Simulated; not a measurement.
How long does r²SCAN take for Co36H?

The system is a supercell of composition Co36H. A run at the r²SCAN level (37 atoms, 2×2×2 k mesh) needed 90 s, on one NVIDIA H100 GPU and 2 threads of an AMD EPYC 7R13 (Zen 3).

Cell: 37 atoms, edges of 7.477, 7.477 and 8.065 Å, angles of 90°, 90° and 120°, 10.55 Å³ per atom. Single points with forces, run with an electronic-structure code. Settings: a 2×2×2 k mesh; spin-polarised. Each one ran with one NVIDIA H100 GPU and 2 threads of an AMD EPYC 7R13 (Zen 3).

Method  Basis                         Gap (eV)  Largest force (eV/Å)  Net moment (μB)  Wall time
LDA     PAW (an earlier set), 420 eV  none      0.043                 55.59            26 s
PBEsol  PAW (an earlier set), 420 eV  none      0.012                 57.16            32 s
r²SCAN  PAW (an earlier set), 500 eV  none      0.394                 60.25            90 s

No ratio to LDA is drawn for r²SCAN, since the runs differ in settings.

Times are wall-clock times, each measured once on a host shared with other jobs, which makes it rough. Other jobs may have used the GPU too. The program was a development build of December 2026, and later builds may differ in speed. With spin, its times can include a search for a lower state. The 2×2×2 mesh is coarse, and a denser one would cost more. Some runs may not have reached the lowest state. Results belong to these settings; their convergence is not shown here.
